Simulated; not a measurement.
# Timings for ZnSnAs2: PBE, HSE06 and more

The system is a crystal of composition ZnSnAs2. A run at the HSE06 level (4 atoms, 6×6×6 k mesh) finished in 7.5 min, on 4 threads of an Intel Xeon at 2.7 GHz. Every run below took under ten minutes.

Cell: 4 atoms, space group R3m, edges of 7.185 Å, angles of 33.6°, 25.31 Å³ per atom. Single points with forces and stress, computed with an electronic-structure code. Settings: a 6×6×6 k mesh; no spin polarisation.

| Method | Basis | Gap (eV) | Pressure (GPa) | Largest force (eV/Å) | Wall time | Hardware | Notes |
| --- | --- | --- | --- | --- | --- | --- | --- |
| PBE | PAW, 420 eV | none | 2.2 | 0.206 | 2.7 s | 4 threads, Arm Neoverse V1 |  |
| r²SCAN | PAW, 500 eV | none | 0.0 | 0.001 | 15 s | 2 threads, Arm Neoverse V1 |  |
| HSE06 | PAW, 420 eV | none | 0.4 | 0.147 | 7.5 min | 4 threads, Intel Xeon at 2.7 GHz | also bands on a path |

No ratio to PBE is drawn for r²SCAN or HSE06, since the runs differ in hardware and settings.

The starting cell is the same as above. Relaxation of cell and atoms, computed with an electronic-structure code. Further output: fields on a grid. Settings: plane waves to 420 eV with PAW; a 4×4×4 k mesh; no spin polarisation. HSE06 took 9.8 min on 2 threads of an Arm Neoverse N1. Result: relaxed volume 25.65 Å³/atom, no gap.

Starting cell: 4 atoms, space group R3m, edges of 7.272 Å, angles of 33.6°, 26.25 Å³ per atom. Relaxations of cell and atoms, run with an electronic-structure code. Settings: a 6×6×6 k mesh; no spin polarisation. Each one ran with 2 threads of an Arm Neoverse N1.

| Method | Basis | Relaxed volume (Å³/atom) | Gap (eV) | Wall time | Notes |
| --- | --- | --- | --- | --- | --- |
| PBEsol | PAW, 420 eV | 24.95 | none | 56 s | also fields on a grid |
| r²SCAN | PAW, 500 eV | 25.31 | none | 2.4 min |  |

No ratio is drawn from the two times, since the runs differ in settings.

The HSE06 (single point) run was launched with `dft run input.yaml --threads 4 --pin off --max-ram 4608MiB --backend cpu --events-out ev --progress --plain --runs-dir out`.

Each time is the wall time of a single run on a host shared with other jobs, which makes it rough. The times of the program are those of a development build of December 2026. Results belong to these settings; their convergence is not shown here.
